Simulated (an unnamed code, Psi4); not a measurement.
# CH5NSi: results and run times by method

CH5NSi has 8 atoms, and is taken here with a charge of −1 and with spin multiplicity 2. A run at the CAM-B3LYP/def2-SVPD level (104 basis functions) took 21 s in Psi4, on 1 thread of an AMD EPYC 7R43 (Zen 3).

Neighbour distances: Si–N 1.73 Å, Si–C 1.91 Å, N–H 1.01 Å, C–H 1.10 Å. Single point, run with Psi4 1.11. Settings: def2-SVPD (104 functions); unrestricted; density fitting. CAM-B3LYP took 21 s on 1 thread of an AMD EPYC 7R43 (Zen 3). Result: energy −385.12762 hartree.

The highest filled level lies above zero in at least one run, where the extra charge is then held only by the finite basis.

Another geometry was used too. Neighbour distances: Si–N 1.86 Å, Si–C 1.98 Å, N–H 1.02 to 1.03 Å, C–H 1.11 Å. Single point, computed with the unnamed code. Settings: def2-TZVP (129 functions); unrestricted; PBE. Result: energy −385.11147 hartree.

The CAM-B3LYP/def2-SVPD run was launched with `python run.py`.

Each time is the wall time of a single run on a shared host, where other jobs can slow it. The results hold for the settings shown, and need not be converged.
